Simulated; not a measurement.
# What r²SCAN and CCSD(T) cost for C6H3ClO

C6H3ClO (SMILES C#Cc1ccc(Cl)o1) has 11 atoms, and is taken here as neutral and with spin multiplicity 1. A run at the CCSD(T)/def2-SVP level (131 basis functions) needed 40 s, on 2 threads of an Arm Neoverse V2. Every run below took under a minute.

Neighbour distances: C–Cl 1.69 Å, C–O 1.34 to 1.37 Å, C–C 1.21 to 1.42 Å, C–H 1.07 to 1.09 Å. Single points, computed with an electronic-structure code. Hardware for each run: 2 threads of an Arm Neoverse V2.

| Method | Basis | Energy (hartree) | Correlation energy (hartree) | Wall time | Notes |
| --- | --- | --- | --- | --- | --- |
| MP2 | def2-TZVPP (301 functions) | −764.67849 | −1.34089 | 16 s | 12 frozen orbitals |
| CCSD(T) | def2-SVP (131 functions) | −763.99315 | −1.16034 | 40 s | 12 frozen orbitals |

No cost ratio is given, since the runs differ in settings.

Another geometry was used too. Neighbour distances: C–Cl 1.70 Å, C–O 1.34 to 1.36 Å, C–C 1.20 to 1.41 Å, C–H 1.05 to 1.07 Å. Single point, computed with an electronic-structure code. Settings: def2-SVP (131 functions); no search from other starts. r²SCAN-D4 took 1.6 s on 4 threads of an Arm Neoverse V1. Result: energy −765.19736 hartree.

The CCSD(T)/def2-SVP run was launched with `dft run input.yaml --threads 2 --pin off --max-ram 5220MiB --events-out events.jsonl --progress --plain --runs-dir runs`.

Times are wall-clock times, each measured once on a shared host, where other jobs can slow it. The program was a development build of December 2026, and later builds may differ in speed. Unless noted, its times include a search for a lower state from other starts. Results belong to these settings; their convergence is not shown here.
